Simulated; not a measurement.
# Timings for CH6AlBO: r²SCAN, CCSD(T) and more

CH6AlBO (SMILES CB=[O+][AlH3-]) has 10 atoms, and is taken here as neutral and with spin multiplicity 1. A run at the CCSD(T)/def2-SVP level (90 basis functions) took 3.3 s, on 2 threads of an Arm Neoverse V1. Every run below took under ten seconds.

Neighbour distances include: Al–O 1.99 Å, B–O 1.21 Å, B–C 1.52 Å, Al–H 1.60 Å. Single points, run with an electronic-structure code. Each run used 2 threads of an Arm Neoverse V1.
- MP2 (def2-TZVPP, 219 functions; 8 frozen orbitals): 2.8 s; energy −383.55045 hartree, correlation energy −0.59266 hartree
- CCSD(T) (def2-SVP, 90 functions; 8 frozen orbitals): 3.3 s; energy −383.25018 hartree, correlation energy −0.53817 hartree

No ratio is drawn from the two times, since the runs differ in settings.

Another geometry was used too. Neighbour distances include: Al–O 1.87 Å, B–O 1.20 Å, B–C 1.53 Å, Al–H 1.58 Å. Single point, run with an electronic-structure code. Settings: def2-SVP (90 functions); no search from other starts. r²SCAN-D4 took 1.4 s on 2 threads of an Arm Neoverse V1. Result: energy −383.97583 hartree.

The CCSD(T)/def2-SVP run was launched with `dft run input.yaml --threads 2 --pin off --max-ram 4350MiB --events-out events.jsonl --progress --plain --runs-dir runs`.

Times are wall-clock times, each measured once on a host shared with other jobs, which makes it rough. The program was a development build of December 2026, and later builds may differ in speed. Unless noted, its times include a search for a lower state from other starts. The results hold for the settings shown, and need not be converged.
